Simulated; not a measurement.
# How long does r²SCANh take for In5?

The system is a slab of composition In5. A run at the r²SCANh level (5 atoms, 5×5×1 k mesh) finished in 6.6 min, on 2 threads of an AMD EPYC 9R45 (Zen 5).

Cell: 5 atoms, edges of 3.252, 3.378 and 25.871 Å, angles of 90°, 90° and 118.8°. Single points with forces, run with an electronic-structure code. Settings: no spin polarisation.

| Method | Basis | k mesh | Gap (eV) | Largest force (eV/Å) | Wall time | Hardware | Notes |
| --- | --- | --- | --- | --- | --- | --- | --- |
| PBE | PAW, 420 eV | 9×9×1 | none | 0.141 | 7.7 s | 4 threads, Arm Neoverse V1 | also fields on a grid |
| r²SCANh | PAW (another set), 870 eV | 5×5×1 | none | 0.300 | 6.6 min | 2 threads, AMD EPYC 9R45 (Zen 5) |  |

No ratio is drawn from the two times, since the runs differ in hardware and settings.

Another structure of this composition, at the start: 5 atoms, edges of 3.220, 3.401 and 25.863 Å, angles of 90°, 90° and 118.3°. Relaxation of the atoms, run with an electronic-structure code. Further output: fields on a grid. Settings: plane waves to 500 eV with PAW; a 12×12×1 k mesh; no spin polarisation. r²SCAN took 10 min on 1 thread of an Arm Neoverse V2. Result: no gap.

The r²SCANh run was launched with `dft run input.yaml --threads 2 --pin off --max-ram 6144MiB --backend cpu --events-out ev --progress --plain --runs-dir out`.

Each time is the wall time of a single run on a shared host, where other jobs can slow it. The times of the program are those of a development build of December 2026. Results belong to these settings; their convergence is not shown here.
